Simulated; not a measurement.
Timings for C2H2LiNaSi: HF and r²SCAN

C2H2LiNaSi has 7 atoms, and is taken here as neutral and with spin multiplicity 1. A run at the r²SCAN-D4/def2-SVP level (80 basis functions) took 1.7 s, on 2 threads of an Arm Neoverse V2.

Neighbour distances include: Na–Si 2.74 Å, Si–C 1.81 Å, Na–C 2.60 Å, Li–Si 2.47 Å. Single points, computed with an electronic-structure code. Each one ran with 2 threads of an Arm Neoverse V2.

Method     Basis                    Energy (hartree)  Wall time  Notes
r²SCAN-D4  def2-SVP (80 functions)  −536.32129        1.7 s      no search from other starts
HF         STO-3G (35 functions)    −528.62971        0.16 s

No ratio is drawn from the two times, since the runs differ in settings.

The r²SCAN-D4/def2-SVP run was launched with:
    dft run input.yaml --threads 2 --pin off --max-ram 4350MiB --events-out events.jsonl --progress --plain --runs-dir runs

Times are wall-clock times, each measured once on a shared host, where other jobs can slow it. The program was a development build of December 2026, and later builds may differ in speed. Unless noted, its times include a search for a lower state from other starts. Results belong to these settings; their convergence is not shown here.
